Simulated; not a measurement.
# How long does CCSD(T) take for Si3NH9O?

Si3NH9O (SMILES N[SiH2]O[SiH2][SiH3]) has 14 atoms, and is taken here as neutral and with spin multiplicity 1. A run at the CCSD(T)/def2-TZVPP level (314 basis functions) finished in 4.5 s, on one NVIDIA H100 GPU and 2 threads of an AMD EPYC 7R13 (Zen 3). Every run below took under ten seconds.

Neighbour distances include: Si–Si 2.35 Å, Si–O 1.64 Å, Si–N 1.70 Å, Si–H 1.48 to 1.49 Å. Single points, computed with an electronic-structure code. Each one ran with one NVIDIA H100 GPU and 2 threads of an AMD EPYC 7R13 (Zen 3).

| Method | Basis | Energy (hartree) | Correlation energy (hartree) | HOMO–LUMO gap (eV) | Dipole (D) | Wall time | Notes |
| --- | --- | --- | --- | --- | --- | --- | --- |
| PBE-D4 | def2-TZVPP (314 functions) | −1003.46060 | – | 5.46 | 1.46 | 2.7 s | also forces |
| r²SCAN-D4 | def2-TZVPP (314 functions) | −1003.92103 | – | 6.06 | 1.47 | 2.8 s | also forces |
| PBE0-D4 | def2-TZVPP (314 functions) | −1003.55864 | – | 7.71 | – | 2.4 s |  |
| ωB97M-V | def2-TZVPP (314 functions) | −1003.94255 | – | 11.59 | 1.44 | 4.8 s | also forces |
| ωB97X-V | def2-TZVPP (314 functions) | −1003.89026 | – | 12.11 | – | 3.6 s |  |
| B2PLYP | def2-TZVPP (314 functions) | −1003.60919 | – | – | – | 2.9 s | 17 frozen orbitals |
| MP2 | def2-QZVPP (594 functions) | −1002.49334 | −0.88822 | – | – | 5.5 s | 17 frozen orbitals |
| CCSD(T) | def2-TZVPP (314 functions) | −1002.49145 | −0.92098 | – | – | 4.5 s | 17 frozen orbitals |

No ratio to PBE-D4/def2-TZVPP is drawn for the higher levels, because of different settings or a GPU on a shared host. A busy host probably lengthened several of these runs.

The CCSD(T)/def2-TZVPP run was launched with `dft run in.yaml --threads 2 --pin off --events-out ev --progress --plain --max-ram 22528MiB --backend cuda --devices 0, --max-vram 18GiB`.

Each time is the wall time of a single run on a shared host, where other jobs can slow it. Other jobs may have used the GPU too. The times of the program are those of a development build of December 2026. Unless noted, its times include a search for a lower state from other starts. Results belong to these settings; their convergence is not shown here.
